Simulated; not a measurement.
# The cost of calculations on Sr5S5

Sr5S5 has 10 atoms, and is taken here as neutral and with spin multiplicity 3, which need not be its ground state. A run at the PBE0-D4/def2-TZVP level (350 basis functions) needed 9.0 s, on one NVIDIA H100 GPU and 2 threads of an AMD EPYC 7R13 (Zen 3). Every run below took under a minute.

Neighbour distances: Sr–Sr 3.77 to 3.93 Å, Sr–S 2.73 to 3.62 Å. Single points, computed with an electronic-structure code. Settings: def2-TZVP (350 functions); unrestricted; no search from other starts; core potential. Hardware for each run: one NVIDIA H100 GPU and 2 threads of an AMD EPYC 7R13 (Zen 3).
- PBE-D4 (started from an earlier run): 10 s; energy −2144.34923 hartree
- r²SCAN-D4 (started from an earlier run): 22 s; energy −2145.13590 hartree
- PBE0-D4: 9.0 s; energy −2144.46235 hartree

No ratio to PBE-D4 is drawn for r²SCAN-D4 or PBE0-D4, because of different settings or a start from an earlier run.

The PBE0-D4 run was launched with `dft run in.yaml --threads 2 --pin off --events-out ev --progress --plain --max-ram 20480MiB --backend cuda --devices 0, --max-vram 18GiB`.

Each time is the wall time of a single run on a shared host, where other jobs can slow it. Other jobs may have used the GPU too. The program was a development build of December 2026, and later builds may differ in speed. The results hold for the settings shown, and need not be converged.
